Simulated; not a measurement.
# IrP3H9Cl at 4 levels of theory: results, times and hardware

IrP3H9Cl has 14 atoms, and is taken here with a charge of +1 and with spin multiplicity 2. A run at the CCSD(T)/def2-SVP level (149 basis functions) took 3.6 min, on 4 threads of an Arm Neoverse V1, building on an earlier run.

Neighbour distances: Ir–Cl 2.39 Å, Ir–P 2.21 to 2.29 Å, P–H 1.43 to 1.44 Å. Single points, run with an electronic-structure code. Settings: unrestricted; no search from other starts; core potential. Hardware for each run: 4 threads of an Arm Neoverse V1.

| Method | Basis | Energy (hartree) | Correlation energy (hartree) | Wall time | Notes |
| --- | --- | --- | --- | --- | --- |
| PBE-D4 | def2-TZVP (242 functions) | −1593.30954 | – | 11 s | started from an earlier run |
| r²SCAN-D4 | def2-TZVP (242 functions) | −1593.87133 | – | 45 s | started from an earlier run |
| PBE0-D4 | def2-TZVP (242 functions) | −1593.38571 | – | 36 s |  |
| CCSD(T) | def2-SVP (149 functions) | −1590.79873 | −1.00109 | 3.6 min | 20 frozen orbitals; started from an earlier run |

No ratio to PBE-D4/def2-TZVP is drawn for r²SCAN-D4/def2-TZVP, PBE0-D4/def2-TZVP or CCSD(T)/def2-SVP, because of different settings or a start from an earlier run.

The CCSD(T)/def2-SVP run was launched with `dft run in.yaml --threads 4 --pin off --events-out ev --progress --plain --max-ram 8704MiB`.

Each time is the wall time of a single run on a host shared with other jobs, which makes it rough. The program was a development build of December 2026, and later builds may differ in speed. The results hold for the settings shown, and need not be converged.
